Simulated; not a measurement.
Timings for SiSbNH5OCl: LDA, CCSD(T) and more

SiSbNH5OCl (SMILES N[Si](O)(Cl)[SbH2]) has 10 atoms, and is taken here as neutral and with spin multiplicity 1. A run at the CCSD(T)/def2-TZVPP level (266 basis functions) finished in 5.0 min, on 4 threads of a virtual AMD Turin.

Neighbour distances include: Si–Sb 2.57 Å, Si–Cl 2.07 Å, Si–O 1.64 Å, Si–N 1.71 Å. Single points, run with an electronic-structure code. Settings: core potential. Each one ran with 4 threads of a virtual AMD Turin.

Method     Basis                       Energy (hartree)  Correlation energy (hartree)  HOMO–LUMO gap (eV)  Dipole (D)  Wall time  Notes
LDA        def2-TZVPP (266 functions)  −1119.14641       –                             4.89                –           2.3 s
BLYP-D4    def2-TZVPP (266 functions)  −1123.08856       –                             4.85                –           2.9 s
B97M-V     def2-TZVPP (266 functions)  −1122.93459       –                             5.26                –           9.0 s
r²SCAN-D4  def2-TZVPP (266 functions)  −1123.13559       –                             5.38                2.32        5.5 s      also forces
BHLYP-D4   def2-TZVPP (266 functions)  −1123.03819       –                             8.45                –           6.0 s
HSE06-D4   def2-TZVPP (266 functions)  −1122.73552       –                             5.98                –           6.0 s
PBE0-D4    def2-TZVPP (266 functions)  −1122.75832       –                             6.74                –           6.0 s
B2PLYP     def2-TZVPP (266 functions)  −1122.60786       –                             –                   –           9.0 s      16 frozen orbitals
MP2        def2-QZVPP (486 functions)  −1121.59905       −1.42293                      –                   –           27 s       16 frozen orbitals
RPA@PBE    def2-TZVPP (266 functions)  −1121.79778       −1.71998                      –                   –           7.5 s      16 frozen orbitals
CCSD(T)    def2-TZVPP (266 functions)  −1121.33529       −1.18951                      –                   –           5.0 min    16 frozen orbitals

At the same numerical settings on the same kind of machine, B2PLYP/def2-TZVPP took about 4.0 times as long as LDA/def2-TZVPP, RPA@PBE/def2-TZVPP about 3.3 times and CCSD(T)/def2-TZVPP about 130 times. No ratio to LDA/def2-TZVPP is drawn for r²SCAN-D4/def2-TZVPP or MP2/def2-QZVPP, since the runs differ in settings.

Each time is the wall time of a single run on a shared host, where other jobs can slow it. The times of the program are those of a development build of December 2026. Unless noted, its times include a search for a lower state from other starts. Results belong to these settings; their convergence is not shown here.
